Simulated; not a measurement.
# Timings for InAl3N4: PBE, HSE06 and more

The system is a crystal of composition InAl3N4. A run at the HSE06 level (8 atoms, 6×6×6 k mesh) took 2.7 min, on 4 threads of an Intel Xeon Platinum 8375C (Ice Lake).

Cell: 8 atoms, space group R3m, edges of 10.720 Å, angles of 17.1°, 11.64 Å³ per atom. Single points with forces, stress and bands on a path, computed with an electronic-structure code. Settings: no spin polarisation. Each one ran with 4 threads of an Intel Xeon Platinum 8375C (Ice Lake).
- PBE (plane waves to 420 eV with PAW; 10×10×10 mesh): 6.6 s; gap 1.33 eV, pressure 4.4 GPa, largest force 0.148 eV/Å
- r²SCAN (plane waves to 500 eV with PAW; 10×10×10 mesh): 13 s; gap 1.72 eV, pressure 0.0 GPa, largest force 0.003 eV/Å
- HSE06 (plane waves to 420 eV with PAW; 6×6×6 mesh): 2.7 min; gap 2.46 eV, pressure −0.9 GPa, largest force 0.232 eV/Å
- PBE0 (plane waves to 420 eV with PAW; 6×6×6 mesh; also fields on a grid): 2.8 min; gap 3.17 eV, pressure −1.0 GPa, largest force 0.236 eV/Å

No ratio to PBE is drawn for r²SCAN, HSE06 or PBE0, since the runs differ in settings.

Starting cell: 8 atoms, space group R3m, edges of 10.800 Å, angles of 17.1°, 11.92 Å³ per atom. Relaxation of cell and atoms, run with an electronic-structure code. Settings: plane waves to 500 eV with PAW; an 8×8×8 k mesh; no spin polarisation. r²SCAN took 31 s on 4 threads of an Intel Xeon Platinum 8375C (Ice Lake). Result: relaxed volume 11.64 Å³/atom, gap 1.72 eV.

The HSE06 run was launched with `dft run input.yaml --threads 4 --pin off --max-ram 6451MiB --backend cpu --events-out ev --progress --plain --runs-dir out`.

Times are wall-clock times, each measured once on a shared host, where other jobs can slow it. The times of the program are those of a development build of December 2026. Gaps are read on the k mesh, which can miss the band edges. The results hold for the settings shown, and need not be converged.
